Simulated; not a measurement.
# The cost of calculations on C5H7FOSe

C5H7FOSe (SMILES COC1C=CC(F)[Se]1) has 15 atoms, and is taken here as neutral and with spin multiplicity 1. A run at the r²SCAN-D4/def2-SVP level (165 basis functions) needed 3.3 s, on 4 threads of an Arm Neoverse V1.

Neighbour distances include: C–Se 1.98 to 2.04 Å, C–F 1.37 Å, C–O 1.38 to 1.41 Å, C–C 1.32 to 1.50 Å. Single points, computed with an electronic-structure code. Hardware for each run: 4 threads of an Arm Neoverse V1.

| Method | Basis | Energy (hartree) | Wall time | Notes |
| --- | --- | --- | --- | --- |
| r²SCAN-D4 | def2-SVP (165 functions) | −2770.54469 | 3.3 s | no search from other starts |
| HF | STO-3G (60 functions) | −2736.51278 | 0.41 s |  |

No cost ratio is given, since the runs differ in settings.

The r²SCAN-D4/def2-SVP run was launched with `dft run input.yaml --threads 4 --pin off --max-ram 7830MiB --events-out events.jsonl --progress --plain --runs-dir runs`.

Each time is the wall time of a single run on a host shared with other jobs, which makes it rough. The times of the program are those of a development build of December 2026. Unless noted, its times include a search for a lower state from other starts. Results belong to these settings; their convergence is not shown here.
